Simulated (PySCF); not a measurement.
# The cost of calculations on C2H8O3Si2

C2H8O3Si2 (SMILES CC(=O)O[SiH2]O[SiH3]) has 15 atoms, and is taken here as neutral and with spin multiplicity 1. An NMR calculation at the PBE0/pcSseg-1 level (173 basis functions) took 40 s in PySCF, on 1 thread of an Intel Xeon Platinum 8259CL (Cascade Lake). Every run below took under a minute.

Neighbour distances include: Si–O 1.61 to 1.65 Å, C–O 1.20 to 1.33 Å, C–C 1.50 Å, Si–H 1.45 to 1.46 Å. NMR calculations, run with PySCF 2.14.0 (with in-house routines). Settings: density fitting. Each run used 1 thread of an Intel Xeon Platinum 8259CL (Cascade Lake).
- PW91 (3-21G, 87 functions): 14 s; mean C shielding 121.4 ppm, mean H shielding 28.57 ppm, HOMO–LUMO gap 5.46 eV
- LC-ωPBE (pcSseg-1, 173 functions; also field gradients): 52 s; mean C shielding 87.6 ppm, mean H shielding 27.83 ppm, HOMO–LUMO gap 13.32 eV
- PBE0 (pcSseg-1, 173 functions; also field gradients and fields on a grid): 40 s; mean C shielding 86.5 ppm, mean H shielding 27.67 ppm, HOMO–LUMO gap 8.25 eV

No ratio to PW91/3-21G is drawn for LC-ωPBE/pcSseg-1 or PBE0/pcSseg-1, since the runs differ in settings.

Each time is the wall time of a single run on a host shared with other jobs, which makes it rough. Results belong to these settings; their convergence is not shown here.
